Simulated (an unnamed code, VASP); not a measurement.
# What r²SCAN cost for BeLu2Te4

The system is a crystal of composition BeLu2Te4. A relaxation of cell and atoms at the r²SCAN+rVV10 level (7 atoms, 6×6×6 k mesh) took 2.1 min in the unnamed code, on 4 threads of an Arm Neoverse V2.

Starting cell: 7 atoms, space group I-42m, edges of 7.427 Å, angles of 127.6°, 127.6° and 77.3°, 35.65 Å³ per atom. Relaxation of cell and atoms, computed with the unnamed code. Settings: plane waves to 500 eV with PAW; a 6×6×6 k mesh; no spin polarisation. r²SCAN+rVV10 took 2.1 min on 4 threads of an Arm Neoverse V2. Result: relaxed volume 36.30 Å³/atom, gap 2.34 eV.

The cell is the same as at the start above. Single point with forces and stress, computed with VASP 6.6.1. Settings: plane waves to 600 eV with PAW (Be, Lu, Te); a 6×6×6 k mesh; no spin polarisation; PBEsol. Result: gap 1.97 eV, pressure 0.2 GPa, largest force 0.019 eV/Å.

The r²SCAN+rVV10 run was launched with `dft run input.yaml --threads 4 --pin off --max-ram 4608MiB --backend cpu --events-out ev --progress --plain --runs-dir out`.

Times are wall-clock times, each measured once on a shared host, where other jobs can slow it. The times of the unnamed code are those of a development build of December 2026. Gaps are read on the k mesh, which can miss the band edges. Results belong to these settings; their convergence is not shown here.
